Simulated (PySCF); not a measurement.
# C6H9ClO at 2 levels of theory: results, times and hardware

C6H9ClO (SMILES CC1(Cl)CC2OC2C1) has 17 atoms, and is taken here as neutral and with spin multiplicity 1. An NMR calculation at the PBE0/pcSseg-1 level (188 basis functions) needed 29 s in PySCF, on 1 thread of an Intel Xeon Platinum 8488C (Sapphire Rapids). Every run below took under a minute.

Neighbour distances: C–Cl 1.83 Å, C–O 1.42 Å, C–C 1.47 to 1.54 Å, C–H 1.10 Å. TDDFT calculation with polarisability, computed with PySCF 2.14.0 (with in-house routines). Settings: def2-SVPD (242 functions); density fitting; continuum solvent, water. CAM-B3LYP (6 singlets) took 58 s on 1 thread of an Intel Xeon Platinum 8488C (Sapphire Rapids). Result: lowest singlet excitation 7.19 eV, HOMO–LUMO gap 10.55 eV.

The geometry is the same as above. NMR calculation, run with PySCF 2.14.0 (with in-house routines). Settings: pcSseg-1 (188 functions); density fitting; continuum solvent, water. PBE0 took 29 s on 1 thread of an Intel Xeon Platinum 8488C (Sapphire Rapids). Result: mean C shielding 127.1 ppm, mean H shielding 28.98 ppm, HOMO–LUMO gap 8.33 eV.

Times are wall-clock times, each measured once on a host shared with other jobs, which makes it rough. The results hold for the settings shown, and need not be converged.
